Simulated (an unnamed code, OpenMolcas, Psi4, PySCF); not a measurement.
# SiOCl3: results and run times by method

SiOCl3 (SMILES [O][Si](Cl)(Cl)Cl) has 5 atoms, and is taken here as neutral and with spin multiplicity 2. A run at the CCSD(T)/def2-SVP level (86 basis functions) needed 84 s in the unnamed code, on 1 thread of an Arm Neoverse V2.

Neighbour distances: Si–Cl 2.02 Å, Si–O 1.65 Å. Single points, run with the unnamed code. Settings: def2-SVP (86 functions); unrestricted. Each one ran with 1 thread of an Arm Neoverse V2.

| Method | Energy (hartree) | Correlation energy (hartree) | Wall time | Notes |
| --- | --- | --- | --- | --- |
| PBE | −1744.04752 | – | 26 s |  |
| revPBE | −1744.49331 | – | 26 s |  |
| r²SCAN | −1744.70019 | – | 69 s |  |
| HF | −1741.84850 | – | 14 s |  |
| B3LYP | −1744.88958 | – | 30 s |  |
| HSE06 | −1744.15625 | – | 34 s |  |
| PBE0 | −1744.18854 | – | 33 s |  |
| PBE-QIDH | −1743.75662 | – | 46 s | 21 frozen orbitals |
| MP2 | −1742.46658 | −0.61808 | 13 s | 21 frozen orbitals |
| RPA@PBE | −1742.79864 | −1.02092 | 41 s | 21 frozen orbitals |
| CCSD(T) | −1742.52929 | −0.68079 | 84 s | 21 frozen orbitals |

No ratio to PBE is drawn for the higher levels, because of different settings or searches for a lower state. MP2 gives 91 % of the correlation energy of CCSD(T).

The geometry is the same as above. Single points, run with Psi4 1.11. Settings: unrestricted.

| Method | Basis | Energy (hartree) | Correlation energy (hartree) | Dipole (D) | Hardware | Notes |
| --- | --- | --- | --- | --- | --- | --- |
| PBE | def2-SVP (86 functions) | −1744.04751 | – | 1.26 | 1 thread, AMD EPYC 7R43 (Zen 3) | also forces |
| r²SCAN | def2-SVP (86 functions) | −1744.69992 | – | 0.96 | 1 thread, AMD EPYC 7R43 (Zen 3) |  |
| HF | def2-SVP (86 functions) | −1741.84850 | – | 0.72 | 1 thread, AMD EPYC 7R43 (Zen 3) | also forces |
| B3LYP-D3(BJ) | def2-TZVP (179 functions) | −1745.59328 | – | 1.03 | 1 thread, AMD EPYC 7R43 (Zen 3) | density fitting |
| B2PLYP | def2-SVP (86 functions) | −1744.20731 | – | – | 1 thread, Intel Xeon Platinum 8259CL (Cascade Lake) | 21 frozen orbitals; density fitting for correlation |
| MP2 | def2-SVP (86 functions) | −1742.46658 | −0.61808 | – | 1 thread, AMD EPYC 7R43 (Zen 3) | 21 frozen orbitals |
| MP3 | def2-SVP (86 functions) | −1742.51035 | −0.66186 | – | 1 thread, Intel Xeon Platinum 8259CL (Cascade Lake) | 21 frozen orbitals |
| CCSD(T) | def2-SVP (86 functions) | −1742.52929 | −0.68079 | – | 1 thread, AMD EPYC 7R43 (Zen 3) | 21 frozen orbitals |

MP2/def2-SVP gives 91 % of the correlation energy of CCSD(T)/def2-SVP.

The geometry is the same as above. Single points, computed with PySCF 2.14.0. Settings: def2-SVP (86 functions); unrestricted. Each one ran with 1 thread of an Arm Neoverse V2.

| Method | Energy (hartree) | Correlation energy (hartree) | Dipole (D) | Notes |
| --- | --- | --- | --- | --- |
| PBE | −1744.04752 | – | 1.26 |  |
| r²SCAN | −1744.70017 | – | 0.96 |  |
| B3LYP | −1744.88958 | – | 0.97 |  |
| B2PLYP | −1744.20722 | – | – | 21 frozen orbitals |
| CCSD(T) | −1742.52929 | −0.68079 | – | 21 frozen orbitals |

The geometry is the same as above. Single points, run with OpenMolcas 26.06. Settings: def2-SVP (86 functions). Each run used 1 thread of an AMD EPYC 7R43 (Zen 3).

| Method | Energy (hartree) | Dipole (D) | Notes |
| --- | --- | --- | --- |
| PBE | −1744.04751 | 1.26 | unrestricted; also forces |
| r²SCAN | −1744.70015 | 0.96 | unrestricted |
| HF | −1741.84850 | 0.72 | unrestricted; also forces |
| PBE0 | −1744.18239 | 0.91 | unrestricted; also forces |
| CCSD(T) | −1742.52925 | – | 21 frozen orbitals; restricted open-shell |

On like hardware and at like settings, PBE0 took about as long as PBE. No ratio to PBE is drawn for r²SCAN or CCSD(T), since the runs differ in settings.

The CCSD(T)/def2-SVP (unnamed code) run was launched with `dft run in.yaml --threads 1 --pin off --max-ram 3480MiB --events-out events.jsonl --progress --plain --runs-dir runs`.

Each time is the wall time of a single run on a shared host, where other jobs can slow it. The times of the unnamed code are those of a development build of December 2026. Unless noted, its times include a search for a lower state from other starts. The results hold for the settings shown, and need not be converged.
